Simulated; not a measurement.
# Timings for Hf2O4: PBE, CCSD(T) and more

Hf2O4 has 6 atoms, and is taken here as neutral and with spin multiplicity 1. A run at the CCSD(T)/def2-TZVP level (204 basis functions) finished in 3.2 min, on 4 threads of an Arm Neoverse V2, building on an earlier run. Every run below took under five minutes.

Neighbour distances: Hf–Hf 2.37 Å, Hf–O 2.00 to 2.20 Å, O–O 1.49 Å. Single points, computed with an electronic-structure code. Settings: def2-TZVP (204 functions); no search from other starts; core potential; started from an earlier run. Each one ran with 4 threads of an Arm Neoverse V2.

| Method | Energy (hartree) | Correlation energy (hartree) | HOMO–LUMO gap (eV) | Dipole (D) | Wall time | Notes |
| --- | --- | --- | --- | --- | --- | --- |
| PBE-D4 | −396.91172 | – | 1.27 | 0.50 | 2.5 s | also forces |
| r²SCAN-D4 | −397.05753 | – | 1.45 | – | 4.3 s |  |
| LC-ωPBE | −396.94644 | – | 5.72 | – | 3.0 s |  |
| PBE0-D4 | −396.79409 | – | 2.44 | – | 3.4 s |  |
| B2PLYP | −396.73440 | – | – | – | 5.0 s | 4 frozen orbitals |
| CCSD(T) | −396.12729 | −1.60703 | – | – | 3.2 min | 4 frozen orbitals |

No ratio to PBE-D4 is drawn for the higher levels, since the runs differ in settings.

The CCSD(T) run was launched with `dft run in.yaml --threads 4 --pin off --events-out ev --progress --plain --max-ram 4787MiB`.

Times are wall-clock times, each measured once on a shared host, where other jobs can slow it. The times of the program are those of a development build of December 2026. Results belong to these settings; their convergence is not shown here.
